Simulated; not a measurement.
# What PBE and MP2 cost for C3NNa

C3NNa (SMILES N#CC#[C][Na]) has 5 atoms, and is taken here as neutral and with spin multiplicity 1. A geometry optimisation at the MP2/def2-TZVPP level (156 basis functions) needed 1.8 min, on 2 threads of an Intel Xeon at 2.5 GHz (Skylake/Cascade Lake). Every run below took under five minutes.

Neighbour distances at the start: Na–C 2.24 Å, C–N 1.18 Å, C–C 1.25 to 1.37 Å. Geometry optimisations, computed with an electronic-structure code.

| Method | Basis | Energy (hartree) | Dipole (D) | Wall time | Hardware | Notes |
| --- | --- | --- | --- | --- | --- | --- |
| PBE-D4 | def2-SVP (71 functions) | −330.78442 | 12.43 | 12 s | 2 threads, Intel Xeon at 2.5 GHz (Skylake/Cascade Lake) |  |
| r²SCAN-D4 | def2-TZVPP (156 functions) | −331.22413 | 13.13 | 16 s | 4 threads, Arm Neoverse V1 |  |
| HF | 6-31G* (79 functions) | −329.82994 | 13.38 | 22 s | 2 threads, Intel Xeon at 2.5 GHz (Skylake/Cascade Lake) |  |
| B3LYP-D4 | def2-TZVPP (156 functions) | −331.37279 | 12.86 | 9.5 s | 4 threads, Arm Neoverse V1 |  |
| PBE0-D4 | def2-TZVPP (156 functions) | −331.04273 | 12.94 | 43 s | 2 threads, Intel Xeon at 2.5 GHz (Skylake/Cascade Lake) |  |
| B2PLYP | def2-TZVPP (156 functions) | −331.15475 | – | 9.5 s | 4 threads, AMD EPYC 9R45 (Zen 5) | 5 frozen orbitals |

No ratio to PBE-D4/def2-SVP is drawn for the higher levels, since the runs differ in hardware or settings.

Neighbour distances at the start: Na–C 2.24 Å, C–N 1.16 Å, C–C 1.23 to 1.37 Å. Geometry optimisation, computed with an electronic-structure code. Settings: def2-TZVPP (156 functions). MP2 (5 frozen orbitals) took 1.8 min on 2 threads of an Intel Xeon at 2.5 GHz (Skylake/Cascade Lake). Result: energy −330.70402 hartree, correlation energy −0.80625 hartree.

The MP2/def2-TZVPP run was launched with `dft run input.yaml --threads 2 --pin off --max-ram 5120MiB --backend cpu --events-out ev --progress --plain --runs-dir out`.

Each time is the wall time of a single run on a shared host, where other jobs can slow it. The program was a development build of December 2026, and later builds may differ in speed. Unless noted, its times include a search for a lower state from other starts. Results belong to these settings; their convergence is not shown here.
